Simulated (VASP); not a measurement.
# What PBE and r²SCAN cost for NaCN

The system is a periodic cell of composition NaCN. A run at the r²SCAN level (3 atoms, 4×4×5 k mesh) finished in 2.4 min in VASP, with 1 MPI rank on an Intel Xeon.

Cell: 3 atoms, edges of 4.133 Å, angles of 125.7°, 110.4° and 93.9°, 16.74 Å³ per atom. Single points with forces and stress, run with VASP 6.6.1. Settings: a 4×4×5 k mesh; no spin polarisation. Hardware for each run: 1 MPI rank on an Intel Xeon.

| Method | Basis | Gap (eV) | Pressure (GPa) | Largest force (eV/Å) | Wall time | Notes |
| --- | --- | --- | --- | --- | --- | --- |
| PBE | PAW (C, N, Na_pv), 600 eV | 5.25 | 1.7 | 1.258 | 33 s |  |
| r²SCAN | PAW (C, N, Na_pv), 660 eV | 5.89 | −0.4 | 0.598 | 2.4 min | also fields on a grid |

No ratio is drawn from the two times, since the runs differ in settings. The forces show that the atoms are well away from equilibrium. The time of r²SCAN includes a first step with PBE, which took 26 s.

Each step of the r²SCAN run was launched with `mpirun -np 1 vasp_std > vasp.out`.

Each time is the wall time of a single run on a shared host, where other jobs can slow it. Gaps are read on the k mesh, which can miss the band edges. The results hold for the settings shown, and need not be converged.
